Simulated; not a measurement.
# Timings for Mo3Bi: PBE and r²SCAN

The system is a crystal of composition Mo3Bi. A run at the r²SCAN level (4 atoms, 12×10×6 k mesh) finished in 48 s, on 1 thread of an Intel Xeon at 2.7 GHz. Every run below took under five minutes.

Starting cell: 4 atoms, space group Pmmm, edges of 3.213, 4.492 and 6.296 Å, angles of 90°, 22.71 Å³ per atom. Relaxation of cell and atoms, run with an electronic-structure code. Settings: plane waves to 420 eV with PAW; a 6×4×3 k mesh; no spin polarisation. PBE took 66 s on 1 thread of an Intel Xeon at 2.7 GHz. Result: relaxed volume 19.05 Å³/atom, no gap.

Another cell: 4 atoms, space group Pmmm, edges of 3.130, 4.132 and 5.803 Å, angles of 90°, 18.76 Å³ per atom. Single point with forces and stress, run with an electronic-structure code. Settings: plane waves to 500 eV with PAW; a 12×10×6 k mesh; no spin polarisation. r²SCAN took 48 s on 1 thread of an Intel Xeon at 2.7 GHz. Result: no gap, pressure −2.5 GPa, largest force 0.287 eV/Å.

The r²SCAN run was launched with `dft run input.yaml --threads 1 --pin off --max-ram 2560MiB --backend cpu --events-out ev --progress --plain --runs-dir out`.

Each time is the wall time of a single run on a host shared with other jobs, which makes it rough. The times of the program are those of a development build of December 2026. The results hold for the settings shown, and need not be converged.
